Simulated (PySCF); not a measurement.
# Timings for C6H7NO2: PW91 and PBE0

C6H7NO2 (SMILES CNc1coccc1=O) has 16 atoms, and is taken here as neutral and with spin multiplicity 1. An NMR calculation at the PBE0/pcSseg-1 level (188 basis functions) needed 26 s in PySCF, on 1 thread of an Arm Neoverse V2.

Neighbour distances include: C–O 1.23 to 1.36 Å, C–N 1.36 to 1.44 Å, C–C 1.35 to 1.48 Å, N–H 1.01 Å. NMR calculations with field gradients, run with PySCF 2.14.0 (with in-house routines). Settings: pcSseg-1 (188 functions); density fitting. Hardware for each run: 1 thread of an Arm Neoverse V2.

| Method | Mean C shielding (ppm) | Mean H shielding (ppm) | HOMO–LUMO gap (eV) | Wall time | Notes |
| --- | --- | --- | --- | --- | --- |
| PW91 | 56.3 | 26.62 | 3.01 | 23 s | continuum solvent, methanol; also a triplet excitation |
| PBE0 | 60.5 | 26.87 | 5.02 | 26 s |  |

No cost ratio is given, since the runs differ in settings.

Times are wall-clock times, each measured once on a host shared with other jobs, which makes it rough. Results belong to these settings; their convergence is not shown here.
